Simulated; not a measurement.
# C2H2Al: results and run times by method

C2H2Al (SMILES [cH]1[cH][Al+]1) has 5 atoms, and is taken here with a charge of +1 and with spin multiplicity 3, which need not be its ground state. A run at the r²SCAN-D4/def2-SVP level (56 basis functions) finished in 4.2 s, on 1 thread of an AMD EPYC (Zen 3). Every run below took under ten seconds.

Neighbour distances: Al–C 2.04 Å, C–C 1.31 Å, C–H 1.08 to 1.09 Å. Single points, computed with an electronic-structure code. Settings: unrestricted. Hardware for each run: 1 thread of an AMD EPYC (Zen 3).

| Method | Basis | Energy (hartree) | Wall time | Notes |
| --- | --- | --- | --- | --- |
| r²SCAN-D4 | def2-SVP (56 functions) | −319.22400 | 4.2 s | no search from other starts |
| HF | STO-3G (21 functions) | −314.67686 | 1.0 s |  |

No cost ratio is given, since the runs differ in settings.

The r²SCAN-D4/def2-SVP run was launched with `dft run input.yaml --threads 1 --pin off --max-ram 2610MiB --events-out events.jsonl --progress --plain --runs-dir runs`.

Each time is the wall time of a single run on a shared host, where other jobs can slow it. The program was a development build of December 2026, and later builds may differ in speed. Unless noted, its times include a search for a lower state from other starts. The results hold for the settings shown, and need not be converged.
